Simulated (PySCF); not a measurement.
# C6H4Cl: results and run times by method

C6H4Cl (SMILES Clc1c[c]ccc1) has 11 atoms, and is taken here as neutral and with spin multiplicity 2. A run at the PBE0-D3(BJ)/def2-TZVP level (247 basis functions) needed 22 s in PySCF, on 1 thread of an AMD EPYC 7R13 (Zen 3).

Neighbour distances: C–Cl 1.73 Å, C–C 1.37 to 1.40 Å, C–H 1.09 Å. Single points, computed with PySCF 2.14.0 (with in-house routines). Settings: def2-TZVP (247 functions); unrestricted; density fitting. Each run used 1 thread of an AMD EPYC 7R13 (Zen 3).

| Method | Energy (hartree) | Dipole (D) | Wall time |
| --- | --- | --- | --- |
| PBE-D3(BJ) | −690.78458 | 1.30 | 33 s |
| M06-2X | −691.14225 | 1.45 | 45 s |
| PBE0-D3(BJ) | −690.83830 | 1.40 | 22 s |

At the same numerical settings on the same kind of machine, PBE0-D3(BJ) took about 0.67 times as long as PBE-D3(BJ). A ratio under one can come from fewer iterations or a quieter host. No ratio to PBE-D3(BJ) is drawn for M06-2X, since the runs differ in settings.

Each time is the wall time of a single run on a shared host, where other jobs can slow it. Results belong to these settings; their convergence is not shown here.
